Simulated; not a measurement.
The cost of calculations on C9H24OSiSn

C9H24OSiSn has 36 atoms, and is taken here with a charge of +1 and with spin multiplicity 2. A run at the PBE0-D4/def2-SVP level (304 basis functions) took 54 s, on 4 threads of an Arm Neoverse V1. Every run below took under a minute.

Neighbour distances include: Sn–O 2.03 Å, Sn–C 2.18 to 2.19 Å, Si–O 1.67 Å, Si–C 1.89 to 1.90 Å. Single points, computed with an electronic-structure code. Settings: def2-SVP (304 functions); unrestricted; no search from other starts; core potential. Hardware for each run: 4 threads of an Arm Neoverse V1.

Method   Energy (hartree)  Wall time  Notes
PBE-D4   −935.08493        48 s       started from an earlier run
PBE0-D4  −935.18474        54 s

No cost ratio is given, since the runs differ in settings.

The PBE0-D4 run was launched with:
    dft run in.yaml --threads 4 --pin off --events-out ev --progress --plain --max-ram 6963MiB

Each time is the wall time of a single run on a shared host, where other jobs can slow it. The times of the program are those of a development build of December 2026. The results hold for the settings shown, and need not be converged.
